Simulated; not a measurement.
# Timings for InNH4O: B97M-V and BCCD(T)

InNH4O (SMILES [NH2][InH][OH]) has 7 atoms, and is taken here as neutral and with spin multiplicity 3, which need not be its ground state. A run at the BCCD(T)/def2-SVP level (74 basis functions) took 66 s, on 2 threads of an AMD EPYC 7R13 (Zen 3). Every run below took under five minutes.

Neighbour distances include: In–O 1.99 Å, In–N 2.00 Å, In–H 1.70 Å, O–H 0.96 Å. Single points, computed with an electronic-structure code. Settings: restricted open-shell. Each one ran with 2 threads of an AMD EPYC 7R13 (Zen 3).

| Method | Basis | Energy (hartree) | Correlation energy (hartree) | Wall time | Notes |
| --- | --- | --- | --- | --- | --- |
| B97M-V | x2c-TZVPPall (178 functions) | −6012.36843 | – | 39 s | no search from other starts |
| BCCD(T) | def2-SVP (74 functions) | −321.07847 | −0.49020 | 66 s | no frozen orbitals; core potential |

No cost ratio is given, since the runs differ in settings.

The BCCD(T)/def2-SVP run was launched with `dft run in.yaml --threads 2 --pin off --events-out ev --progress --plain --max-ram 22528MiB --backend cpu`.

Times are wall-clock times, each measured once on a host shared with other jobs, which makes it rough. The program was a development build of December 2026, and later builds may differ in speed. Unless noted, its times include a search for a lower state from other starts. The results hold for the settings shown, and need not be converged.
